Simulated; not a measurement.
How long does HSE06 take for Si27C27H?

The system is a supercell of composition Si27C27H with a charge of +1 per cell. A run at the HSE06 level (55 atoms, 1×1×1 shifted k mesh) took 27 s, on 8 threads of an AMD EPYC 7R43 (Zen 3). Every run below took under a minute.

Cell: 55 atoms, edges of 9.291 Å, angles of 60°, 10.31 Å³ per atom. Single points with forces, run with an electronic-structure code. Settings: no spin polarisation. Each run used 8 threads of an AMD EPYC 7R43 (Zen 3).

Method  Basis                         k mesh         Gap (eV)  Largest force (eV/Å)  Wall time
PBE     PAW (an earlier set), 420 eV  2×2×2 shifted  1.93      0.308                 7.1 s
r²SCAN  PAW (an earlier set), 500 eV  1×1×1 shifted  2.81      0.208                 3.9 s
HSE06   PAW (an earlier set), 420 eV  1×1×1 shifted  –         0.096                 27 s

No ratio to PBE is drawn for r²SCAN or HSE06, since the runs differ in settings. At one k point in this cell, the results of HSE06 may be off.

The HSE06 run was launched with:
    dft run input.yaml --threads 8 --pin off --max-ram 18841MiB --backend cpu --events-out ev --progress --plain --runs-dir out

Times are wall-clock times, each measured once on a shared host, where other jobs can slow it. The times of the program are those of a development build of December 2026. Gaps lie between the cell's highest filled and lowest empty level on the k mesh. The 1×1×1 mesh is coarse, and a denser one would cost more. Results belong to these settings; their convergence is not shown here.
